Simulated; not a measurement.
CH10B2Si2 at 8 levels of theory: results, times and hardware

CH10B2Si2 (SMILES B[SiH](C)B[SiH3]) has 15 atoms, and is taken here as neutral and with spin multiplicity 1. A run at the CCSD(T)/def2-TZVPP level (317 basis functions) finished in 8.3 min, on 4 threads of an Intel Xeon Platinum 8488C (Sapphire Rapids).

Neighbour distances include: Si–C 1.88 Å, B–Si 2.00 to 2.01 Å, Si–H 1.49 to 1.50 Å, C–H 1.09 Å. Single points, computed with an electronic-structure code. Each run used 4 threads of an Intel Xeon Platinum 8488C (Sapphire Rapids).

Method     Basis                       Energy (hartree)  Correlation energy (hartree)  HOMO–LUMO gap (eV)  Dipole (D)  Wall time  Notes
PBE-D4     def2-TZVPP (317 functions)  −672.32479        –                             2.33                0.74        2.6 s      also forces
r²SCAN-D4  def2-TZVPP (317 functions)  −672.65999        –                             2.76                0.72        3.9 s      also forces
B3LYP-D4   def2-TZVPP (317 functions)  −672.86066        –                             3.96                0.69        5.5 s      also forces
PBE0-D4    def2-TZVPP (317 functions)  −672.41144        –                             4.29                –           3.1 s
ωB97X-V    def2-TZVPP (317 functions)  −672.66646        –                             8.68                –           7.5 s
B2PLYP     def2-TZVPP (317 functions)  −672.43005        –                             –                   –           6.5 s      13 frozen orbitals
MP2        def2-QZVPP (611 functions)  −671.59783        −0.66921                      –                   –           29 s       13 frozen orbitals
CCSD(T)    def2-TZVPP (317 functions)  −671.64558        −0.73897                      –                   –           8.3 min    13 frozen orbitals

On like hardware and at like settings, r²SCAN-D4/def2-TZVPP took about 1.5 times as long as PBE-D4/def2-TZVPP, and B3LYP-D4/def2-TZVPP about 2.2 times. No ratio to PBE-D4/def2-TZVPP is drawn for the other higher levels, since the runs differ in settings.

The CCSD(T)/def2-TZVPP run was launched with:
    dft run in.yaml --threads 4 --pin off --events-out ev --progress --plain --max-ram 10444MiB

Times are wall-clock times, each measured once on a shared host, where other jobs can slow it. The program was a development build of December 2026, and later builds may differ in speed. Unless noted, its times include a search for a lower state from other starts. Results belong to these settings; their convergence is not shown here.
